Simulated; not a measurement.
# NbO2: results and run times by method

The system is a crystal of composition NbO2. A relaxation of cell and atoms at the r²SCAN level (3 atoms, 12×12×4 k mesh) needed 36 s, on 1 thread of an Arm Neoverse V2. Every run below took under five minutes.

Starting cell: 3 atoms, space group P-3m1, edges of 2.842, 2.842 and 5.289 Å, angles of 90°, 90° and 120°, 12.33 Å³ per atom. Relaxation of cell and atoms, computed with an electronic-structure code. Settings: plane waves to 500 eV with PAW; a 12×12×4 k mesh; no spin polarisation. r²SCAN took 36 s on 1 thread of an Arm Neoverse V2. Result: relaxed volume 13.17 Å³/atom, no gap.

Starting cell: 3 atoms, space group P-3m1, edges of 2.946, 2.946 and 4.752 Å, angles of 90°, 90° and 120°, 11.90 Å³ per atom. Relaxation of cell and atoms, run with an electronic-structure code. Further output: populations. Settings: plane waves to 420 eV with PAW; a 12×12×8 k mesh; spin-polarised. PBEsol took 2.1 min on 4 threads of an Arm Neoverse N1. Result: relaxed volume 13.86 Å³/atom, no gap, net moment 0.99 μB.

The r²SCAN run was launched with `dft run input.yaml --threads 1 --pin off --max-ram 2560MiB --backend cpu --events-out ev --progress --plain --runs-dir out`.

Times are wall-clock times, each measured once on a host shared with other jobs, which makes it rough. The times of the program are those of a development build of December 2026. With spin, its times can include a search for a lower state. Some runs may not have reached the lowest state. Results belong to these settings; their convergence is not shown here.
